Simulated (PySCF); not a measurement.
C6H8Ge at 2 levels of theory: results, times and hardware

C6H8Ge (SMILES C#[C][GeH]([CH3])[C]#CC) has 15 atoms, and is taken here as neutral and with spin multiplicity 1. An NMR calculation at the PBE0/pcSseg-1 level (183 basis functions) finished in 24 s in PySCF, on 1 thread of an Arm Neoverse V1.

Neighbour distances: Ge–C 1.90 to 1.97 Å, C–C 1.20 to 1.45 Å, Ge–H 1.51 Å, C–H 1.05 to 1.09 Å. NMR calculations, run with PySCF 2.14.0 (with in-house routines). Settings: pcSseg-1 (183 functions); density fitting. Hardware for each run: 1 thread of an Arm Neoverse V1.

Method  Mean C shielding (ppm)  Mean H shielding (ppm)  HOMO–LUMO gap (eV)  Wall time  Notes
revPBE  120.3                   29.95                   5.67                32 s
PBE0    121.8                   29.92                   7.74                24 s       also field gradients

No ratio is drawn from the two times, since the runs differ in settings.

Each time is the wall time of a single run on a shared host, where other jobs can slow it. The results hold for the settings shown, and need not be converged.
